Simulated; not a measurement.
# The cost of calculations on Zr2O

The system is a crystal of composition Zr2O. A run at the r²SCAN level (12 atoms, 6×6×6 k mesh) took 99 s, on 1 thread of an Intel Xeon Platinum 8375C (Ice Lake). Every run below took under five minutes.

Cell: 12 atoms, space group Pbcn, edges of 5.225, 6.543 and 5.618 Å, angles of 90°, 16.00 Å³ per atom. Single points with forces and stress, run with an electronic-structure code. Settings: a 6×6×6 k mesh; no spin polarisation. Each one ran with 1 thread of an Intel Xeon Platinum 8375C (Ice Lake).
- PBE (plane waves to 420 eV with PAW; also bands on a path, DOS, populations and fields on a grid): 3.2 min; no gap, pressure 0.0 GPa, largest force 0.002 eV/Å
- r²SCAN (plane waves to 500 eV with PAW): 99 s; no gap, pressure −1.2 GPa, largest force 0.049 eV/Å

No cost ratio is given, since the runs differ in settings.

The r²SCAN run was launched with `dft run input.yaml --threads 1 --pin off --max-ram 2560MiB --backend cpu --events-out ev --progress --plain --runs-dir out`.

Each time is the wall time of a single run on a host shared with other jobs, which makes it rough. The times of the program are those of a development build of December 2026. The results hold for the settings shown, and need not be converged.
